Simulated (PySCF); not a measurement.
# What ωB97X-D and PBE0 cost for C6H12F2O

C6H12F2O (SMILES CC(C)OC(C)C(F)F) has 21 atoms, and is taken here as neutral and with spin multiplicity 1. An NMR calculation at the PBE0/pcSseg-1 level (213 basis functions) needed 69 s in PySCF, on 1 thread of an Arm Neoverse N1. Every run below took under five minutes.

Neighbour distances: C–F 1.35 Å, C–O 1.40 to 1.42 Å, C–C 1.51 to 1.52 Å, C–H 1.10 to 1.11 Å. NMR calculations, computed with PySCF 2.14.0 (with in-house routines). Settings: pcSseg-1 (213 functions); density fitting. Hardware for each run: 1 thread of an Arm Neoverse N1.

| Method | Mean C shielding (ppm) | Mean H shielding (ppm) | HOMO–LUMO gap (eV) | Wall time | Notes |
| --- | --- | --- | --- | --- | --- |
| PBE0 | 128.7 | 29.39 | 9.11 | 69 s | continuum solvent, tetrahydrofuran |
| ωB97X-D | 128.4 | 29.58 | 12.65 | 91 s |  |

No cost ratio is given, since the runs differ in settings.

Each time is the wall time of a single run on a host shared with other jobs, which makes it rough. The results hold for the settings shown, and need not be converged.
